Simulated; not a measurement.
Timings for C2H4N2O: LDA, CCSD(T) and more

C2H4N2O (SMILES N=C1OC1N) has 9 atoms, and is taken here as neutral and with spin multiplicity 1. A run at the CCSD(T)/def2-TZVPP level (211 basis functions) took 2.1 min, on 2 threads of an Arm Neoverse V1. Every run below took under five minutes.

Neighbour distances include: C–O 1.32 to 1.61 Å, C–N 1.25 to 1.36 Å, C–C 1.43 Å, N–H 1.01 to 1.02 Å. Single points, run with an electronic-structure code. Each one ran with 2 threads of an Arm Neoverse V1.

Method      Basis                       Energy (hartree)  Correlation energy (hartree)  HOMO–LUMO gap (eV)  Dipole (D)  Wall time  Notes
LDA         def2-TZVPP (211 functions)  −261.27665        –                             5.62                –           1.4 s
revPBE-D4   def2-TZVPP (211 functions)  −263.35432        –                             5.72                –           2.3 s
B97M-V      def2-TZVPP (211 functions)  −263.36301        –                             6.36                –           9.5 s
r²SCAN-D4   def2-TZVPP (211 functions)  −263.26407        –                             6.33                3.06        5.5 s      also forces
HSE06-D4    def2-TZVPP (211 functions)  −263.09631        –                             7.32                –           3.4 s
PBE0-D4     def2-TZVPP (211 functions)  −263.10951        –                             8.10                –           3.1 s
r²SCAN0-D4  def2-TZVPP (211 functions)  −263.22034        –                             8.57                –           5.5 s
B2PLYP      def2-TZVPP (211 functions)  −263.20129        –                             –                   –           6.5 s      5 frozen orbitals
MP2         def2-QZVPP (405 functions)  −262.91143        −1.03411                      –                   –           24 s       5 frozen orbitals
RPA@PBE     def2-TZVPP (211 functions)  −263.30360        −1.49785                      –                   –           6.0 s      5 frozen orbitals
CCSD(T)     def2-TZVPP (211 functions)  −262.88897        −1.02343                      –                   –           2.1 min    5 frozen orbitals

At the same numerical settings on the same kind of machine, B2PLYP/def2-TZVPP took about 4.7 times as long as LDA/def2-TZVPP, RPA@PBE/def2-TZVPP about 4.3 times and CCSD(T)/def2-TZVPP about 89 times. No ratio to LDA/def2-TZVPP is drawn for r²SCAN-D4/def2-TZVPP or MP2/def2-QZVPP, since the runs differ in settings.

The CCSD(T)/def2-TZVPP run was launched with:
    dft run in.yaml --threads 2 --pin off --events-out ev --progress --plain --max-ram 4352MiB

Times are wall-clock times, each measured once on a shared host, where other jobs can slow it. The times of the program are those of a development build of December 2026. Unless noted, its times include a search for a lower state from other starts. Results belong to these settings; their convergence is not shown here.
